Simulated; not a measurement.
# GaSi2H5SO at 8 levels of theory: results, times and hardware

GaSi2H5SO has 10 atoms, and is taken here with a charge of +1 and with spin multiplicity 2. A run at the CCSD(T)/def2-TZVPP level (275 basis functions) needed 33 s, on one NVIDIA H100 GPU and 2 threads of an AMD EPYC 7R13 (Zen 3).

Neighbour distances include: Ga–S 2.22 Å, Ga–Si 2.39 to 2.61 Å, Ga–O 1.84 Å, Si–S 2.17 Å. Single points, run with an electronic-structure code. Settings: unrestricted. Each run used one NVIDIA H100 GPU and 2 threads of an AMD EPYC 7R13 (Zen 3).

| Method | Basis | Energy (hartree) | Correlation energy (hartree) | Wall time | Notes |
| --- | --- | --- | --- | --- | --- |
| PBE-D4 | def2-TZVPP (275 functions) | −2979.28230 | – | 12 s |  |
| r²SCAN-D4 | def2-TZVPP (275 functions) | −2979.99575 | – | 10 s |  |
| B3LYP-D4 | def2-TZVPP (275 functions) | −2980.24137 | – | 13 s |  |
| PBE0-D4 | def2-TZVPP (275 functions) | −2979.40719 | – | 8.1 s |  |
| ωB97M-V | def2-TZVPP (275 functions) | −2979.91851 | – | 14 s |  |
| B2PLYP | def2-TZVPP (275 functions) | −2979.33381 | – | 11 s | 25 frozen orbitals |
| MP2 | def2-QZVPP (506 functions) | −2977.51601 | −1.12593 | 38 s | 25 frozen orbitals |
| CCSD(T) | def2-TZVPP (275 functions) | −2977.23172 | −0.91484 | 33 s | 25 frozen orbitals |

No ratio to PBE-D4/def2-TZVPP is drawn for the higher levels, because of different settings or searches for a lower state.

The CCSD(T)/def2-TZVPP run was launched with `dft run in.yaml --threads 2 --pin off --events-out ev --progress --plain --max-ram 22528MiB --backend cuda --devices 0, --max-vram 18GiB`.

Each time is the wall time of a single run on a shared host, where other jobs can slow it. Other jobs may have used the GPU too. The program was a development build of December 2026, and later builds may differ in speed. Unless noted, its times include a search for a lower state from other starts. Results belong to these settings; their convergence is not shown here.
